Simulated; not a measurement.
# How long does CCSD(T) take for C2H8CuNS?

C2H8CuNS (SMILES C[S+](C)[Cu-][NH2]) has 13 atoms, and is taken here as neutral and with spin multiplicity 1. A run at the CCSD(T)/def2-TZVPP level (311 basis functions) took 4.9 min, on 8 threads of an Arm Neoverse V2. Every run below took under ten minutes.

Neighbour distances include: Cu–S 2.16 Å, Cu–N 1.82 Å, C–S 1.80 Å, N–H 1.01 Å. Single points, run with an electronic-structure code. Each one ran with 8 threads of an Arm Neoverse V2.

| Method | Basis | Energy (hartree) | Correlation energy (hartree) | HOMO–LUMO gap (eV) | Dipole (D) | Wall time | Notes |
| --- | --- | --- | --- | --- | --- | --- | --- |
| LDA | def2-TZVPP (311 functions) | −2169.24815 | – | 2.96 | – | 1.7 s |  |
| BLYP-D4 | def2-TZVPP (311 functions) | −2174.64348 | – | 2.92 | – | 1.9 s |  |
| B97M-V | def2-TZVPP (311 functions) | −2174.14255 | – | 3.23 | – | 8.0 s |  |
| r²SCAN-D4 | def2-TZVPP (311 functions) | −2174.47683 | – | 3.33 | 5.54 | 4.2 s | also forces |
| HSE06-D4 | def2-TZVPP (311 functions) | −2174.02888 | – | 4.15 | – | 3.2 s |  |
| LC-ωPBE | def2-TZVPP (311 functions) | −2174.18946 | – | 9.80 | – | 2.3 s |  |
| PBE0-D4 | def2-TZVPP (311 functions) | −2174.04812 | – | 4.93 | – | 3.1 s |  |
| B2PLYP | def2-TZVPP (311 functions) | −2174.06352 | – | – | – | 6.5 s | 17 frozen orbitals |
| MP2 | def2-QZVPP (581 functions) | −2172.82851 | −1.40655 | – | – | 21 s | 17 frozen orbitals |
| RPA@PBE | def2-TZVPP (311 functions) | −2173.21127 | −1.94510 | – | – | 9.5 s | 17 frozen orbitals |
| CCSD(T) | def2-TZVPP (311 functions) | −2172.70276 | −1.34055 | – | – | 4.9 min | 17 frozen orbitals |

On like hardware and at like settings, B2PLYP/def2-TZVPP took about 3.7 times as long as LDA/def2-TZVPP, RPA@PBE/def2-TZVPP about 5.5 times and CCSD(T)/def2-TZVPP about 170 times. No ratio to LDA/def2-TZVPP is drawn for r²SCAN-D4/def2-TZVPP or MP2/def2-QZVPP, since the runs differ in settings.

The CCSD(T)/def2-TZVPP run was launched with `dft run in.yaml --threads 8 --pin off --events-out ev --progress --plain --max-ram 18278MiB`.

Each time is the wall time of a single run on a host shared with other jobs, which makes it rough. The times of the program are those of a development build of December 2026. Unless noted, its times include a search for a lower state from other starts. The results hold for the settings shown, and need not be converged.
